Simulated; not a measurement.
AlSiNH3O2F at 11 levels of theory: results, times and hardware

AlSiNH3O2F (SMILES O[Si]1(O)[NH][Al]1[F]) has 9 atoms, and is taken here as neutral and with spin multiplicity 1. A run at the CCSD(T)/def2-TZVPP level (250 basis functions) finished in 88 s, on 4 threads of an Intel Xeon Platinum 8581C (Emerald Rapids). Every run below took under five minutes.

Neighbour distances include: Al–Si 2.29 Å, Si–O 1.64 to 1.65 Å, Al–F 1.65 Å, Si–N 1.73 Å. Single points, computed with an electronic-structure code. Hardware for each run: 4 threads of an Intel Xeon Platinum 8581C (Emerald Rapids).

Method      Basis                       Energy (hartree)  Correlation energy (hartree)  HOMO–LUMO gap (eV)  Dipole (D)  Wall time  Notes
BLYP-D4     def2-TZVPP (250 functions)  −839.11430        –                             3.83                –           1.5 s
revPBE-D4   def2-TZVPP (250 functions)  −838.93628        –                             3.91                –           1.4 s
B97M-V      def2-TZVPP (250 functions)  −838.91385        –                             4.25                –           4.1 s
r²SCAN-D4   def2-TZVPP (250 functions)  −838.94887        –                             4.36                1.96        3.0 s      also forces
HSE06-D4    def2-TZVPP (250 functions)  −838.56422        –                             4.95                –           2.6 s
PBE0-D4     def2-TZVPP (250 functions)  −838.59003        –                             5.72                –           2.0 s
r²SCAN0-D4  def2-TZVPP (250 functions)  −838.89342        –                             6.02                –           3.3 s
B2PLYP      def2-TZVPP (250 functions)  −838.71980        –                             –                   –           4.0 s      14 frozen orbitals
MP2         def2-QZVPP (458 functions)  −837.82260        −1.21571                      –                   –           15 s       14 frozen orbitals
RPA@PBE     def2-TZVPP (250 functions)  −838.21759        −1.72042                      –                   –           4.1 s      14 frozen orbitals
CCSD(T)     def2-TZVPP (250 functions)  −837.75271        −1.17736                      –                   –           88 s       14 frozen orbitals

With matching settings and hardware, B2PLYP/def2-TZVPP took about 2.6 times as long as BLYP-D4/def2-TZVPP, RPA@PBE/def2-TZVPP about 2.7 times and CCSD(T)/def2-TZVPP about 59 times. No ratio to BLYP-D4/def2-TZVPP is drawn for r²SCAN-D4/def2-TZVPP or MP2/def2-QZVPP, since the runs differ in settings.

The CCSD(T)/def2-TZVPP run was launched with:
    dft run in.yaml --threads 4 --pin off --events-out ev --progress --plain --max-ram 10444MiB

Each time is the wall time of a single run on a host shared with other jobs, which makes it rough. The program was a development build of December 2026, and later builds may differ in speed. Unless noted, its times include a search for a lower state from other starts. The results hold for the settings shown, and need not be converged.
